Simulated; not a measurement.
How long does r²SCAN take for CH5GeK?

CH5GeK has 8 atoms, and is taken here as neutral and with spin multiplicity 1. A run at the r²SCAN-D4/def2-SVP level (95 basis functions) finished in 3.9 s, on 2 threads of an Intel Xeon at 2.7 GHz.

Neighbour distances include: K–Ge 3.70 Å, Ge–C 2.02 Å, K–C 3.46 Å, Ge–H 1.68 Å. Single points, computed with an electronic-structure code. Each run used 2 threads of an Intel Xeon at 2.7 GHz.

Method     Basis                    Energy (hartree)  Wall time  Notes
r²SCAN-D4  def2-SVP (95 functions)  −2717.47574       3.9 s      no search from other starts
HF         STO-3G (41 functions)    −2684.97329       0.45 s

No cost ratio is given, since the runs differ in settings.

The r²SCAN-D4/def2-SVP run was launched with:
    dft run input.yaml --threads 2 --pin off --max-ram 4350MiB --events-out events.jsonl --progress --plain --runs-dir runs

Times are wall-clock times, each measured once on a host shared with other jobs, which makes it rough. The program was a development build of December 2026, and later builds may differ in speed. Unless noted, its times include a search for a lower state from other starts. Results belong to these settings; their convergence is not shown here.
